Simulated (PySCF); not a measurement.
# How long does PBE0 take for C3H3O5S?

C3H3O5S (SMILES C=C(C(=O)O)S(=O)(=O)[O-]) has 12 atoms, and is taken here with a charge of −1 and with spin multiplicity 1. A TDDFT calculation at the PBE0/def2-SVPD level (226 basis functions) needed 44 s in PySCF, on 1 thread of an Arm Neoverse V1.

Neighbour distances include: S–O 1.45 to 1.46 Å, C–S 1.85 Å, C–O 1.21 to 1.35 Å, C–C 1.31 to 1.44 Å. TDDFT calculations with polarisability, run with PySCF 2.14.0 (with in-house routines). Settings: def2-SVPD (226 functions); density fitting. Each one ran with 1 thread of an Arm Neoverse V1.

| Method | Lowest singlet excitation (eV) | HOMO–LUMO gap (eV) | Wall time | Notes |
| --- | --- | --- | --- | --- |
| B97-2 | 4.09 | 5.06 | 27 s | 1 singlet |
| PBE0 | 4.24 | 5.40 | 44 s | 6 singlets and 2 triplets; also fields on a grid |

No ratio is drawn from the two times, since the runs differ in settings.

Times are wall-clock times, each measured once on a shared host, where other jobs can slow it. Results belong to these settings; their convergence is not shown here.
